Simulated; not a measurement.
# How long does CCSD(T) take for CH6AlClGe?

CH6AlClGe (SMILES [CH3][Al]([Cl])[GeH3]) has 10 atoms, and is taken here as neutral and with spin multiplicity 1. A run at the CCSD(T)/def2-TZVPP level (247 basis functions) finished in 88 s, on 4 threads of an Intel Xeon Platinum 8259CL (Cascade Lake). Every run below took under five minutes.

Neighbour distances include: Al–Ge 2.47 Å, Al–Cl 2.11 Å, Al–C 1.94 Å, Ge–H 1.54 Å. Single points, run with an electronic-structure code. Each one ran with 4 threads of an Intel Xeon Platinum 8259CL (Cascade Lake).

| Method | Basis | Energy (hartree) | Correlation energy (hartree) | HOMO–LUMO gap (eV) | Dipole (D) | Wall time | Notes |
| --- | --- | --- | --- | --- | --- | --- | --- |
| LDA | def2-TZVPP (247 functions) | −2815.35231 | – | 4.04 | – | 1.3 s |  |
| revPBE-D4 | def2-TZVPP (247 functions) | −2821.17274 | – | 4.18 | – | 2.0 s |  |
| B97M-V | def2-TZVPP (247 functions) | −2820.90611 | – | 4.56 | – | 7.5 s |  |
| r²SCAN-D4 | def2-TZVPP (247 functions) | −2821.37661 | – | 4.62 | 1.77 | 4.3 s | also forces |
| HSE06-D4 | def2-TZVPP (247 functions) | −2820.87595 | – | 5.21 | – | 3.7 s |  |
| PBE0-D4 | def2-TZVPP (247 functions) | −2820.89263 | – | 5.97 | – | 3.3 s |  |
| ωB97X-V | def2-TZVPP (247 functions) | −2821.15677 | – | 10.10 | – | 8.0 s |  |
| B2PLYP | def2-TZVPP (247 functions) | −2820.80758 | – | – | – | 5.5 s | 20 frozen orbitals |
| MP2 | def2-QZVPP (466 functions) | −2819.33776 | −1.00764 | – | – | 22 s | 20 frozen orbitals |
| RPA@PBE | def2-TZVPP (247 functions) | −2819.40191 | −1.19740 | – | – | 4.2 s | 20 frozen orbitals |
| CCSD(T) | def2-TZVPP (247 functions) | −2819.05207 | −0.78568 | – | – | 88 s | 20 frozen orbitals |

At the same numerical settings on the same kind of machine, B2PLYP/def2-TZVPP took about 4.2 times as long as LDA/def2-TZVPP, RPA@PBE/def2-TZVPP about 3.2 times and CCSD(T)/def2-TZVPP about 68 times. No ratio to LDA/def2-TZVPP is drawn for r²SCAN-D4/def2-TZVPP or MP2/def2-QZVPP, since the runs differ in settings.

The CCSD(T)/def2-TZVPP run was launched with `dft run in.yaml --threads 4 --pin off --events-out ev --progress --plain --max-ram 10444MiB`.

Times are wall-clock times, each measured once on a host shared with other jobs, which makes it rough. The program was a development build of December 2026, and later builds may differ in speed. Unless noted, its times include a search for a lower state from other starts. Results belong to these settings; their convergence is not shown here.
